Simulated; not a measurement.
C4H2Cl2Hf: results and run times by method

C4H2Cl2Hf has 9 atoms, and is taken here with a charge of +1 and with spin multiplicity 2. A run at the PBE0-DH/def2-mTZVP level (162 basis functions) finished in 58 s, on 4 threads of an Arm Neoverse V1. Every run below took under five minutes.

Neighbour distances: Hf–Cl 2.34 Å, Hf–C 2.16 Å, C–C 1.23 Å, C–H 1.08 Å. Single point, run with an electronic-structure code. Settings: def2-SVPD (185 functions); unrestricted; core potential. PBE0 took 88 s on 2 threads of an Arm Neoverse V2. Result: energy −1120.81642 hartree.

Another geometry was used too. Neighbour distances: Hf–Cl 2.33 Å, Hf–C 2.16 Å, C–C 1.22 Å, C–H 1.07 Å. Single point with forces, run with an electronic-structure code. Settings: def2-mTZVP (162 functions); unrestricted; no search from other starts; core potential. PBE0-DH (14 frozen orbitals) took 58 s on 4 threads of an Arm Neoverse V1. Result: energy −1121.13926 hartree.

The PBE0-DH/def2-mTZVP run was launched with:
    dft run in.yaml --threads 4 --pin off --events-out ev --progress --plain --max-ram 11315MiB

Each time is the wall time of a single run on a shared host, where other jobs can slow it. The program was a development build of December 2026, and later builds may differ in speed. Unless noted, its times include a search for a lower state from other starts. Results belong to these settings; their convergence is not shown here.
